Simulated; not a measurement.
# CH2B2ClF2: results and run times by method

CH2B2ClF2 (SMILES [CH2]B(F)B(F)Cl) has 8 atoms, and is taken here as neutral and with spin multiplicity 2. A run at the r²SCAN-D4/def2-SVP level (98 basis functions) finished in 2.1 s, on 2 threads of an Intel Xeon Platinum 8488C (Sapphire Rapids).

Neighbour distances include: B–Cl 1.71 Å, B–F 1.33 to 1.34 Å, B–C 1.50 Å, B–B 1.71 Å. Single points, computed with an electronic-structure code. Settings: unrestricted. Each one ran with 2 threads of an Intel Xeon Platinum 8488C (Sapphire Rapids).

| Method | Basis | Energy (hartree) | Wall time | Notes |
| --- | --- | --- | --- | --- |
| r²SCAN-D4 | def2-SVP (98 functions) | −748.45513 | 2.1 s | no search from other starts |
| HF | STO-3G (36 functions) | −738.07533 | 0.22 s |  |

No ratio is drawn from the two times, since the runs differ in settings.

The r²SCAN-D4/def2-SVP run was launched with `dft run input.yaml --threads 2 --pin off --max-ram 4350MiB --events-out events.jsonl --progress --plain --runs-dir runs`.

Each time is the wall time of a single run on a host shared with other jobs, which makes it rough. The times of the program are those of a development build of December 2026. Unless noted, its times include a search for a lower state from other starts. The results hold for the settings shown, and need not be converged.
